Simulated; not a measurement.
# Timings for B26P27: PBE, HSE06 and more

The system is a supercell of composition B26P27 with a charge of −1 per cell. A run at the HSE06 level (53 atoms, 1×1×1 shifted k mesh) needed 2.1 min, on 8 threads of an Arm Neoverse V1, building on an earlier run.

Cell: 53 atoms, edges of 9.648 Å, angles of 60°, 11.98 Å³ per atom. Single points with forces, computed with an electronic-structure code. Settings: spin-polarised; total moment held. Each run used 8 threads of an Arm Neoverse V1.

| Method | Basis | k mesh | Gap (eV) | Largest force (eV/Å) | Net moment (μB) | Wall time | Notes |
| --- | --- | --- | --- | --- | --- | --- | --- |
| PBE | PAW (an earlier set), 420 eV | 2×2×2 shifted | 0.04 | 0.036 | 2.00 | 20 s | started from an earlier run; also populations, field gradients and analysis of states |
| r²SCAN | PAW (an earlier set), 500 eV | 2×2×2 shifted | 0.23 | 0.164 | 2.00 | 65 s |  |
| HSE06 | PAW (an earlier set), 420 eV | 1×1×1 shifted | – | 0.634 | – | 2.1 min | started from an earlier run; also populations, field gradients and analysis of states |

No ratio to PBE is drawn for r²SCAN or HSE06, since the runs differ in settings. At one k point in this cell, the results of HSE06 may be off.

The HSE06 run was launched with `dft run input.yaml --threads 8 --pin off --max-ram 18841MiB --backend cpu --events-out ev --progress --plain --runs-dir out`.

Each time is the wall time of a single run on a shared host, where other jobs can slow it. The program was a development build of December 2026, and later builds may differ in speed. With spin, its times can include a search for a lower state. Gaps lie between the cell's highest filled and lowest empty level on the k mesh. The 1×1×1 mesh is coarse, and a denser one would cost more. Results belong to these settings; their convergence is not shown here.
